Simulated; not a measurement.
# C3H10GeSi2: results and run times by method

C3H10GeSi2 (SMILES C#[C][GeH2][SiH2]C[SiH3]) has 16 atoms, and is taken here as neutral and with spin multiplicity 1. A run at the r²SCAN-D4/def2-SVP level (160 basis functions) needed 2.2 s, on 4 threads of an Intel Xeon Platinum 8488C (Sapphire Rapids). Every run below took under ten seconds.

Neighbour distances include: Ge–Si 2.34 Å, Ge–C 1.90 Å, Si–C 1.90 Å, C–C 1.20 Å. Single points, computed with an electronic-structure code. Each one ran with 4 threads of an Intel Xeon Platinum 8488C (Sapphire Rapids).

| Method | Basis | Energy (hartree) | Wall time | Notes |
| --- | --- | --- | --- | --- |
| r²SCAN-D4 | def2-SVP (160 functions) | −2775.58911 | 2.2 s | no search from other starts |
| HF | STO-3G (61 functions) | −2740.98623 | 0.43 s |  |

No ratio is drawn from the two times, since the runs differ in settings.

The r²SCAN-D4/def2-SVP run was launched with `dft run input.yaml --threads 4 --pin off --max-ram 7830MiB --events-out events.jsonl --progress --plain --runs-dir runs`.

Times are wall-clock times, each measured once on a host shared with other jobs, which makes it rough. The times of the program are those of a development build of December 2026. Unless noted, its times include a search for a lower state from other starts. The results hold for the settings shown, and need not be converged.
